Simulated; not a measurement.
# The cost of calculations on C7H17N

C7H17N (SMILES CCCCNC(C)C) has 25 atoms, and is taken here as neutral and with spin multiplicity 1. A run at the CCSD(T)/def2-TZVPP level (486 basis functions) took 58 s, on one NVIDIA H100 GPU and 4 threads of an AMD EPYC 7R13 (Zen 3). Every run below took under a minute.

Neighbour distances: C–N 1.45 Å, C–C 1.52 to 1.53 Å, N–H 1.01 Å, C–H 1.09 to 1.10 Å. Single points, run with an electronic-structure code. Each one ran with one NVIDIA H100 GPU and 4 threads of an AMD EPYC 7R13 (Zen 3).

| Method | Basis | Energy (hartree) | Correlation energy (hartree) | HOMO–LUMO gap (eV) | Dipole (D) | Wall time | Notes |
| --- | --- | --- | --- | --- | --- | --- | --- |
| LDA | def2-TZVPP (486 functions) | −328.76788 | – | 5.07 | – | 4.1 s |  |
| BLYP-D4 | def2-TZVPP (486 functions) | −331.69837 | – | 5.06 | – | 3.9 s |  |
| B97M-V | def2-TZVPP (486 functions) | −331.85743 | – | 5.74 | – | 7.0 s |  |
| r²SCAN-D4 | def2-TZVPP (486 functions) | −331.65155 | – | 6.10 | 0.89 | 6.5 s | also forces |
| HSE06-D4 | def2-TZVPP (486 functions) | −331.44185 | – | 6.56 | – | 4.5 s |  |
| PBE0-D4 | def2-TZVPP (486 functions) | −331.46409 | – | 7.34 | – | 4.1 s |  |
| r²SCAN0-D4 | def2-TZVPP (486 functions) | −331.62786 | – | 7.97 | – | 7.5 s |  |
| B2PLYP | def2-TZVPP (486 functions) | −331.53808 | – | – | – | 4.4 s | 8 frozen orbitals |
| MP2 | def2-QZVPP (966 functions) | −331.09858 | −1.54199 | – | – | 16 s | 8 frozen orbitals |
| RPA@PBE | def2-TZVPP (486 functions) | −331.89411 | −2.42943 | – | – | 11 s | 8 frozen orbitals |
| CCSD(T) | def2-TZVPP (486 functions) | −331.13717 | −1.59620 | – | – | 58 s | 8 frozen orbitals |

No ratio to LDA/def2-TZVPP is drawn for the higher levels, because of different settings or a GPU on a shared host.

The CCSD(T)/def2-TZVPP run was launched with `dft run in.yaml --threads 4 --pin off --events-out ev --progress --plain --max-ram 66560MiB --backend cuda --devices 0, --max-vram 37GiB`.

Each time is the wall time of a single run on a host shared with other jobs, which makes it rough. Other jobs may have used the GPU too. The times of the program are those of a development build of December 2026. Unless noted, its times include a search for a lower state from other starts. The results hold for the settings shown, and need not be converged.
